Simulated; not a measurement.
# The cost of calculations on CaMn2P2

The system is a crystal of composition CaMn2P2. A run at the HSE06 level (10 atoms, 6×6×2 k mesh) needed 2.4 min, on 8 threads of an Arm Neoverse V1. Every run below took under five minutes.

Cell: 5 atoms, space group P-3m1, edges of 3.795, 3.795 and 6.782 Å, angles of 90°, 90° and 120°, 16.91 Å³ per atom. Single points with forces, stress and fields on a grid, run with an electronic-structure code. Settings: spin-polarised.
- LDA (plane waves to 420 eV with PAW; 8×8×4 mesh; also bands on a path and band characters): 52 s on 2 threads of an Intel Xeon at 2.5 GHz (Skylake/Cascade Lake); no gap, pressure −9.3 GPa, largest force 0.617 eV/Å, net moment 3.45 μB
- BLYP (plane waves to 420 eV with PAW; 8×8×4 mesh; also bands on a path and band characters): 49 s on 2 threads of an Intel Xeon at 2.5 GHz (Skylake/Cascade Lake); no gap, pressure 4.2 GPa, largest force 0.188 eV/Å, net moment 3.79 μB
- r²SCAN (plane waves to 500 eV with PAW; 12×12×6 mesh; also populations): 1.9 min on 1 thread of an Arm Neoverse V2; no gap, pressure 3.6 GPa, largest force 0.470 eV/Å, net moment 5.31 μB

No ratio to LDA is drawn for r²SCAN, since the runs differ in hardware and settings.

Another cell: 10 atoms, space group P-3m1, edges of 3.794, 3.794 and 13.516 Å, angles of 90°, 90° and 120°, 16.85 Å³ per atom. Single point with forces, stress and populations, run with an electronic-structure code. Settings: plane waves to 420 eV with PAW; a 6×6×2 k mesh; spin-polarised. HSE06 took 2.4 min on 8 threads of an Arm Neoverse V1. Result: no gap, pressure 9.1 GPa, largest force 1.254 eV/Å.

The forces show that the atoms are well away from equilibrium.

The HSE06 run was launched with `dft run input.yaml --threads 8 --pin off --max-ram 22528MiB --backend cpu --events-out ev --progress --plain --runs-dir out`.

Times are wall-clock times, each measured once on a shared host, where other jobs can slow it. The program was a development build of December 2026, and later builds may differ in speed. With spin, its times can include a search for a lower state. Some runs may not have reached the lowest state. The results hold for the settings shown, and need not be converged.
